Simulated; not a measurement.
# How long does r²SCAN take for W20N?

The system is a slab of composition W20N. A run at the r²SCAN level (21 atoms, 5×5×1 k mesh) finished in 13 s, on one NVIDIA H100 GPU and 2 threads of an AMD EPYC 7R13 (Zen 3). Every run below took under a minute.

Cell: 21 atoms, edges of 6.320, 6.320 and 22.820 Å, angles of 90°. Single points with forces, run with an electronic-structure code. Settings: a 5×5×1 k mesh; no spin polarisation. Each run used one NVIDIA H100 GPU and 2 threads of an AMD EPYC 7R13 (Zen 3).
- PBE (plane waves to 420 eV with PAW): 11 s; no gap, largest force 1.837 eV/Å
- PBEsol (plane waves to 420 eV with PAW): 10 s; no gap, largest force 1.786 eV/Å
- r²SCAN (plane waves to 500 eV with PAW): 13 s; no gap, largest force 1.922 eV/Å

No ratio to PBE is drawn for r²SCAN, since the runs differ in settings. The forces show that the atoms are well away from equilibrium.

Times are wall-clock times, each measured once on a host shared with other jobs, which makes it rough. Other jobs may have used the GPU too. The program was a development build of December 2026, and later builds may differ in speed. The results hold for the settings shown, and need not be converged.
